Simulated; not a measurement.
# C4H6F4: results and run times by method

C4H6F4 has 14 atoms, and is taken here with a charge of +1 and with spin multiplicity 2. A run at the CCSD(T)/def2-TZVPP level (332 basis functions) finished in 3.6 min, on one NVIDIA H100 GPU and 2 threads of an AMD EPYC 7R13 (Zen 3). Every run below took under five minutes.

Neighbour distances: C–F 1.36 to 1.39 Å, C–C 1.50 to 1.51 Å, C–H 1.09 Å. Single points, run with an electronic-structure code. Settings: unrestricted. Hardware for each run: one NVIDIA H100 GPU and 2 threads of an AMD EPYC 7R13 (Zen 3).

| Method | Basis | Energy (hartree) | Correlation energy (hartree) | Wall time | Notes |
| --- | --- | --- | --- | --- | --- |
| PBE-D4 | def2-TZVPP (332 functions) | −554.67710 | – | 14 s |  |
| r²SCAN-D4 | def2-TZVPP (332 functions) | −554.98870 | – | 11 s |  |
| B3LYP-D4 | def2-TZVPP (332 functions) | −555.24139 | – | 10 s |  |
| PBE0-D4 | def2-TZVPP (332 functions) | −554.66373 | – | 11 s |  |
| ωB97M-V | def2-TZVPP (332 functions) | −555.03961 | – | 28 s |  |
| B2PLYP | def2-TZVPP (332 functions) | −554.86054 | – | 13 s | 8 frozen orbitals |
| MP2 | def2-QZVPP (636 functions) | −554.32228 | −1.79724 | 44 s | 8 frozen orbitals |
| CCSD(T) | def2-TZVPP (332 functions) | −554.26014 | −1.75918 | 3.6 min | 8 frozen orbitals |

No ratio to PBE-D4/def2-TZVPP is drawn for the higher levels, because of different settings or searches for a lower state.

The CCSD(T)/def2-TZVPP run was launched with `dft run in.yaml --threads 2 --pin off --events-out ev --progress --plain --max-ram 32768MiB --backend cuda --devices 0, --max-vram 18GiB`.

Each time is the wall time of a single run on a host shared with other jobs, which makes it rough. Other jobs may have used the GPU too. The times of the program are those of a development build of December 2026. Unless noted, its times include a search for a lower state from other starts. Results belong to these settings; their convergence is not shown here.
